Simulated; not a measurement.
# What r²SCAN and CCSD(T) cost for C3H2N2O2S

C3H2N2O2S (SMILES O=C(O)c1ncns1) has 10 atoms, and is taken here as neutral and with spin multiplicity 1. A run at the CCSD(T)/def2-SVP level (126 basis functions) finished in 29 s, on 2 threads of an Intel Xeon at 2.7 GHz.

Neighbour distances include: N–S 1.65 Å, C–S 1.72 Å, C–O 1.20 to 1.33 Å, C–N 1.30 to 1.36 Å. Single points, run with an electronic-structure code. Hardware for each run: 2 threads of an Intel Xeon at 2.7 GHz.

| Method | Basis | Energy (hartree) | Correlation energy (hartree) | Wall time | Notes |
| --- | --- | --- | --- | --- | --- |
| MP2 | def2-TZVPP (287 functions) | −772.57182 | −1.49184 | 14 s | 12 frozen orbitals |
| CCSD(T) | def2-SVP (126 functions) | −771.75813 | −1.26686 | 29 s | 12 frozen orbitals |

No cost ratio is given, since the runs differ in settings.

Another geometry was used too. Neighbour distances include: N–S 1.62 Å, C–S 1.74 Å, C–O 1.21 to 1.33 Å, C–N 1.30 to 1.33 Å. Single point, run with an electronic-structure code. Settings: def2-SVP (126 functions); no search from other starts. r²SCAN-D4 took 2.1 s on 2 threads of an Intel Xeon at 2.7 GHz. Result: energy −773.04459 hartree.

The CCSD(T)/def2-SVP run was launched with `dft run input.yaml --threads 2 --pin off --max-ram 4350MiB --events-out events.jsonl --progress --plain --runs-dir runs`.

Times are wall-clock times, each measured once on a host shared with other jobs, which makes it rough. The times of the program are those of a development build of December 2026. Unless noted, its times include a search for a lower state from other starts. Results belong to these settings; their convergence is not shown here.
